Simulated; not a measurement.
# How long does r²SCAN take for Ta2Sn3?

The system is a crystal of composition Ta2Sn3. A run at the r²SCAN level (10 atoms, 4×4×8 k mesh) finished in 78 s, on 1 thread of an Intel Xeon at 2.7 GHz. Every run below took under five minutes.

Cell: 10 atoms, space group P4/mbm, edges of 7.435, 7.435 and 3.956 Å, angles of 90°, 21.87 Å³ per atom. Single points with forces and stress, computed with an electronic-structure code. Settings: a 4×4×8 k mesh; no spin polarisation. Hardware for each run: 1 thread of an Intel Xeon at 2.7 GHz.

| Method | Basis | Gap (eV) | Pressure (GPa) | Largest force (eV/Å) | Wall time | Notes |
| --- | --- | --- | --- | --- | --- | --- |
| PBE | PAW, 420 eV | none | 0.0 | 0.000 | 3.8 min | also bands on a path, DOS, Bader charges and populations |
| r²SCAN | PAW, 500 eV | none | −2.3 | 0.103 | 78 s |  |

No ratio is drawn from the two times, since the runs differ in settings.

The r²SCAN run was launched with `dft run input.yaml --threads 1 --pin off --max-ram 2560MiB --backend cpu --events-out ev --progress --plain --runs-dir out`.

Each time is the wall time of a single run on a shared host, where other jobs can slow it. The times of the program are those of a development build of December 2026. The results hold for the settings shown, and need not be converged.
